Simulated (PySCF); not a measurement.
# CH2Cl2: results and run times by method

CH2Cl2 has 5 atoms, and is taken here as neutral and with spin multiplicity 1. A run at the PBE0-D3(BJ)/ma-def2-TZVP level (129 basis functions) finished in 3.2 s in PySCF, on 1 thread of an Arm Neoverse V1. Every run below took under ten seconds.

Neighbour distances: C–Cl 1.73 Å, C–H 1.09 to 1.11 Å. No bond of normal length joins CH2Cl and Cl, which come within 2.31 Å. Single points, run with PySCF 2.14.0 (with in-house routines). Settings: ma-def2-TZVP (129 functions); density fitting. Hardware for each run: 1 thread of an Arm Neoverse V1.

| Method | Energy (hartree) | HOMO–LUMO gap (eV) | Dipole (D) | Wall time |
| --- | --- | --- | --- | --- |
| B97-2 | −959.67336 | 1.10 | 8.02 | 3.2 s |
| LC-ωPBE | −959.30514 | 4.49 | 11.18 | 8.0 s |
| PBE0-D3(BJ) | −959.26004 | 1.29 | 8.19 | 3.2 s |

Times are wall-clock times, each measured once on a shared host, where other jobs can slow it. Results belong to these settings; their convergence is not shown here.
